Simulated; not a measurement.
# MoN2 at 12 levels of theory: results, times and hardware

MoN2 has 3 atoms, and is taken here as neutral and with spin multiplicity 1. A run at the CCSDT(Q)/def2-TZVPP level (118 basis functions) finished in 79 s, on one NVIDIA H100 GPU and 2 threads of an AMD EPYC 7R13 (Zen 3).

Neighbour distances: Mo–N 1.88 Å, N–N 1.13 Å. Single points, computed with an electronic-structure code. Settings: def2-TZVPP (118 functions); core potential.

| Method | Energy (hartree) | Correlation energy (hartree) | Dipole (D) | Wall time | Hardware | Notes |
| --- | --- | --- | --- | --- | --- | --- |
| PBE | −177.54254 | – | – | 37 s | 1 × NVIDIA H100 + 2 threads, AMD EPYC 7R13 (Zen 3) | unrestricted |
| B97M-V | −177.60547 | – | – | 1.7 min | 1 × NVIDIA H100 + 2 threads, AMD EPYC 7R13 (Zen 3) | unrestricted |
| r²SCAN | −177.60969 | – | 3.39 | 65 s | 1 × NVIDIA H100 + 2 threads, AMD EPYC 7R13 (Zen 3) | unrestricted; also forces |
| HF | −176.38964 | – | – | 2.5 min | 1 thread, AMD EPYC 7R13 (Zen 3) | unrestricted |
| B3LYP | −177.65308 | – | – | 2.5 min | 1 × NVIDIA H100 + 2 threads, AMD EPYC 7R13 (Zen 3) | unrestricted |
| PBE0 | −177.49020 | – | 3.35 | 99 s | 1 × NVIDIA H100 + 2 threads, AMD EPYC 7R13 (Zen 3) | unrestricted; also forces |
| ωB97M-V | −177.49555 | – | 2.86 | 3.2 min | 1 × NVIDIA H100 + 2 threads, AMD EPYC 7R13 (Zen 3) | unrestricted; also forces |
| B2PLYP | −177.37324 | – | – | 33 s | 1 × NVIDIA H100 + 2 threads, AMD EPYC 7R13 (Zen 3) | 6 frozen orbitals; unrestricted |
| RPA@PBE | −177.18694 | −0.86196 | – | 27 s | 1 × NVIDIA H100 + 2 threads, AMD EPYC 7R13 (Zen 3) | 6 frozen orbitals; unrestricted |
| CCSD(T) | −176.92013 | −0.59787 | – | 58 s | 1 × NVIDIA H100 + 2 threads, AMD EPYC 7R13 (Zen 3) | 6 frozen orbitals; also forces |
| CCSDT(Q) | −176.93374 | −0.61148 | – | 79 s | 1 × NVIDIA H100 + 2 threads, AMD EPYC 7R13 (Zen 3) | 6 frozen orbitals |

No ratio to PBE is drawn for the higher levels, because of different settings or searches for a lower state. ⟨S²⟩ of the unrestricted determinant reaches 3.04, against 0.00 for a pure spin state. CCSDT(Q) lies 13.61 millihartree below CCSD(T). The T1 diagnostic reaches 0.061, so coupled cluster is less dependable here than usual.

Another geometry was used too. Neighbour distances: Mo–N 1.88 Å, N–N 1.15 Å. The geometry need not be a minimum. Single points, computed with an electronic-structure code. Settings: core potential. Hardware for each run: 1 thread of an Arm Neoverse V1.

| Method | Basis | Energy (hartree) | Correlation energy (hartree) | Wall time | Notes |
| --- | --- | --- | --- | --- | --- |
| PBE | def2-SVP (59 functions) | −177.39084 | – | 3.8 min | unrestricted |
| MP2 | def2-mTZVP (71 functions) | −176.73884 | −0.44252 | 20 s | 6 frozen orbitals |

No ratio is drawn from the two times, since the runs differ in settings. ⟨S²⟩ of the unrestricted determinant reaches 1.88, against 0.00 for a pure spin state.

The CCSDT(Q)/def2-TZVPP run was launched with `dft run in.yaml --threads 2 --pin off --events-out ev --progress --plain --max-ram 24576MiB --backend cuda --devices 0, --max-vram 18GiB`.

Each time is the wall time of a single run on a host shared with other jobs, which makes it rough. Other jobs may have used the GPU too. The program was a development build of December 2026, and later builds may differ in speed. Unless noted, its times include a search for a lower state from other starts. Results belong to these settings; their convergence is not shown here.
